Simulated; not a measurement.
# CH3FO2 at 12 levels of theory: results, times and hardware

CH3FO2 has 7 atoms, and is taken here as neutral and with spin multiplicity 1. A run at the CCSD(T)/def2-TZVPP level (166 basis functions) finished in 49 s, on 2 threads of an Arm Neoverse V1. Every run below took under a minute.

Neighbour distances: C–O 1.21 to 1.31 Å, F–H 0.96 Å, O–H 0.98 Å, C–H 1.10 Å. No bond of normal length joins HF and CH2O2, which come within 1.61 Å. Single points, computed with an electronic-structure code. Hardware for each run: 2 threads of an Arm Neoverse V1.

| Method | Basis | Energy (hartree) | Correlation energy (hartree) | HOMO–LUMO gap (eV) | Wall time | Notes |
| --- | --- | --- | --- | --- | --- | --- |
| BLYP-D4 | def2-TZVPP (166 functions) | −290.32365 | – | – | 1.6 s |  |
| PBE-D4 | def2-TZVPP (166 functions) | −290.06381 | – | – | 1.6 s |  |
| B97M-V | def2-TZVPP (166 functions) | −290.27000 | – | – | 6.5 s |  |
| r²SCAN-D4 | def2-TZVPP (166 functions) | −290.22103 | – | – | 3.2 s |  |
| HF | STO-3G (23 functions) | −284.79869 | – | – | 0.10 s |  |
| B3LYP-D4 | def2-TZVPP (166 functions) | −290.36571 | – | – | 2.1 s |  |
| PBE0-D4 | def2-TZVPP (166 functions) | −290.05788 | – | 8.64 | 2.2 s |  |
| ωB97M-V | def2-TZVPP (166 functions) | −290.27050 | – | – | 6.5 s |  |
| B2PLYP | def2-TZVPP (166 functions) | −290.17619 | – | – | 3.8 s | 4 frozen orbitals |
| MP2 | def2-QZVPP (318 functions) | −289.91888 | −0.97924 | – | 15 s | 4 frozen orbitals |
| RPA@PBE | def2-TZVPP (166 functions) | −290.24818 | −1.37427 | – | 3.8 s | 4 frozen orbitals |
| CCSD(T) | def2-TZVPP (166 functions) | −289.87085 | −0.94423 | – | 49 s | 4 frozen orbitals |

With matching settings and hardware, B2PLYP/def2-TZVPP took about 2.4 times as long as PBE-D4/def2-TZVPP, RPA@PBE/def2-TZVPP about 2.4 times and CCSD(T)/def2-TZVPP about 31 times. No ratio to PBE-D4/def2-TZVPP is drawn for MP2/def2-QZVPP, since the runs differ in settings.

The CCSD(T)/def2-TZVPP run was launched with `dft run in.yaml --threads 2 --pin off --events-out ev --progress --plain --max-ram 4352MiB`.

Each time is the wall time of a single run on a host shared with other jobs, which makes it rough. The times of the program are those of a development build of December 2026. Unless noted, its times include a search for a lower state from other starts. Results belong to these settings; their convergence is not shown here.
